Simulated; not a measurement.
# What SVWN5 and r²SCANh cost for C2H9BOSi

C2H9BOSi has 14 atoms, and is taken here with a charge of +1 and with spin multiplicity 2. A run at the r²SCANh/aug-cc-pVTZ level (441 basis functions) needed 90 s, on 4 threads of an Arm Neoverse V2. Every run below took under five minutes.

Neighbour distances include: Si–O 1.52 Å, Si–C 1.73 Å, B–Si 1.84 Å, C–O 1.29 Å. The geometry need not be a minimum. Single point, run with an electronic-structure code. Settings: aug-cc-pVTZ (441 functions); unrestricted. r²SCANh took 90 s on 4 threads of an Arm Neoverse V2. Result: energy −470.67836 hartree.

Another geometry was used too. Neighbour distances include: Si–O 1.92 Å, Si–C 1.60 Å, B–Si 2.21 Å, C–O 1.62 Å. The geometry need not be a minimum. Single point, run with an electronic-structure code. Settings: cc-pVTZ-DK (280 functions); restricted open-shell. SVWN5 took 7.5 s on 4 threads of an Arm Neoverse V2. Result: energy −468.50322 hartree.

The r²SCANh/aug-cc-pVTZ run was launched with `dft run in.yaml --threads 4 --pin off --events-out ev --progress --plain --max-ram 10444MiB`.

Each time is the wall time of a single run on a host shared with other jobs, which makes it rough. The program was a development build of December 2026, and later builds may differ in speed. Unless noted, its times include a search for a lower state from other starts. The results hold for the settings shown, and need not be converged.
